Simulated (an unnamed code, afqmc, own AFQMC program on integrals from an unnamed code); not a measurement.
# How long does CCSD(T) take for HfH3S4?

HfH3S4 has 8 atoms, and is taken here as neutral and with spin multiplicity 4, which need not be its ground state. A run at the CCSD(T)/def2-QZVPP level (451 basis functions) took 4.4 min in the unnamed code, on one NVIDIA H100 GPU and 1 thread of an AMD EPYC 7R13 (Zen 3).

Neighbour distances: Hf–S 2.44 to 2.59 Å, S–H 1.35 to 1.36 Å. Single points, computed with the unnamed code. Settings: unrestricted; core potential. Each run used one NVIDIA H100 GPU and 1 thread of an AMD EPYC 7R13 (Zen 3).

| Method | Basis | Energy (hartree) | Correlation energy (hartree) | Wall time | Notes |
| --- | --- | --- | --- | --- | --- |
| PBE | def2-TZVP (206 functions) | −1642.02887 | – | 10 s |  |
| r²SCAN | def2-TZVP (206 functions) | −1642.61070 | – | 13 s |  |
| B3LYP | def2-TZVP (206 functions) | −1642.77183 | – | 11 s |  |
| PBE0 | def2-TZVP (206 functions) | −1642.11629 | – | 8.0 s |  |
| ωB97M-V | def2-TZVP (206 functions) | −1642.50573 | – | 17 s |  |
| B2PLYP | def2-TZVP (206 functions) | −1641.99566 | – | 13 s | 24 frozen orbitals |
| CCSD(T) | def2-TZVPP (266 functions) | −1640.37221 | −0.89416 | 26 s | 24 frozen orbitals |
| CCSD(T) | def2-QZVPP (451 functions) | −1640.48045 | −0.95706 | 4.4 min | 24 frozen orbitals |

No ratio to PBE/def2-TZVP is drawn for the higher levels, because of different settings or searches for a lower state.

The geometry is the same as above. Single point, run with afqmc (an in-house AFQMC program). Settings: def2-SVP (119 functions); unrestricted; 31 correlated electrons; integrals made beforehand. AFQMC/CISD (phaseless, with the CISD trial state; statistical error 0.49 millihartree) result: energy −1639.58074 hartree.

The CCSD(T)/def2-QZVPP run was launched with `dft run in.yaml --threads 1 --pin off --events-out ev --progress --plain --max-ram 24576MiB --backend cuda --devices 0, --max-vram 18GiB`.

Times are wall-clock times, each measured once on a shared host, where other jobs can slow it. Other jobs may have used the GPU too. The unnamed code was a development build of December 2026, and later builds may differ in speed. Unless noted, its times include a search for a lower state from other starts. The results hold for the settings shown, and need not be converged.
